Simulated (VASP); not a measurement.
# Ti8BSi16: results and run times by method

The system is a supercell of composition Ti8BSi16. A run at the r²SCAN level (25 atoms, 5×3×3 k mesh) finished in 57 min in VASP, with 1 MPI rank on an Intel Xeon.

Cell: 25 atoms, edges of 5.950, 9.814 and 9.568 Å, angles of 75.7°, 53.1° and 51.2°, 13.61 Å³ per atom. Single points with forces and stress, run with VASP 6.6.1. Settings: a 5×3×3 k mesh; no spin polarisation.
- LDA (plane waves to 420 eV with PAW (B, Si, Ti_sv); also fields on a grid): 22 min with 1 MPI rank on an AMD EPYC (Zen 5); no gap, pressure −5.0 GPa, largest force 0.073 eV/Å
- PBEsol (plane waves to 420 eV with PAW (B, Si, Ti_sv); also fields on a grid): 19 min with 1 MPI rank on an AMD EPYC (Zen 5); no gap, pressure −1.8 GPa, largest force 0.051 eV/Å
- r²SCAN (plane waves to 460 eV with PAW (B, Si, Ti_sv)): 57 min with 1 MPI rank on an Intel Xeon; no gap, pressure 0.1 GPa, largest force 0.099 eV/Å

No ratio to LDA is drawn for r²SCAN, since the runs differ in hardware and settings. The time of r²SCAN includes a first step with PBE, which took 19 min.

Each step of the r²SCAN run was launched with `mpirun -np 1 vasp_std > vasp.out`.

Times are wall-clock times, each measured once on a shared host, where other jobs can slow it. Results belong to these settings; their convergence is not shown here.
